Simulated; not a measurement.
# What r²SCAN and CCSD(T) cost for C6H6FS

C6H6FS (SMILES Cc1c[s+]ccc1F) has 14 atoms, and is taken here with a charge of +1 and with spin multiplicity 1. A run at the CCSD(T)/def2-SVP level (146 basis functions) finished in 35 s, on 4 threads of an Arm Neoverse V1.

Neighbour distances: C–S 1.69 to 1.70 Å, C–F 1.31 Å, C–C 1.38 to 1.50 Å, C–H 1.09 to 1.10 Å. Single points, run with an electronic-structure code. Each run used 4 threads of an Arm Neoverse V1.
- MP2 (def2-TZVPP, 343 functions; 12 frozen orbitals): 14 s; energy −728.91370 hartree, correlation energy −1.35913 hartree
- CCSD(T) (def2-SVP, 146 functions; 12 frozen orbitals): 35 s; energy −728.22091 hartree, correlation energy −1.19004 hartree

No ratio is drawn from the two times, since the runs differ in settings.

Another geometry was used too. Neighbour distances: C–S 1.69 Å, C–F 1.32 Å, C–C 1.37 to 1.49 Å, C–H 1.08 to 1.09 Å. Single point, computed with an electronic-structure code. Settings: def2-SVP (146 functions); no search from other starts. r²SCAN-D4 took 2.3 s on 4 threads of an Arm Neoverse V1. Result: energy −729.43962 hartree.

The CCSD(T)/def2-SVP run was launched with `dft run input.yaml --threads 4 --pin off --max-ram 7830MiB --events-out events.jsonl --progress --plain --runs-dir runs`.

Times are wall-clock times, each measured once on a host shared with other jobs, which makes it rough. The times of the program are those of a development build of December 2026. Unless noted, its times include a search for a lower state from other starts. Results belong to these settings; their convergence is not shown here.
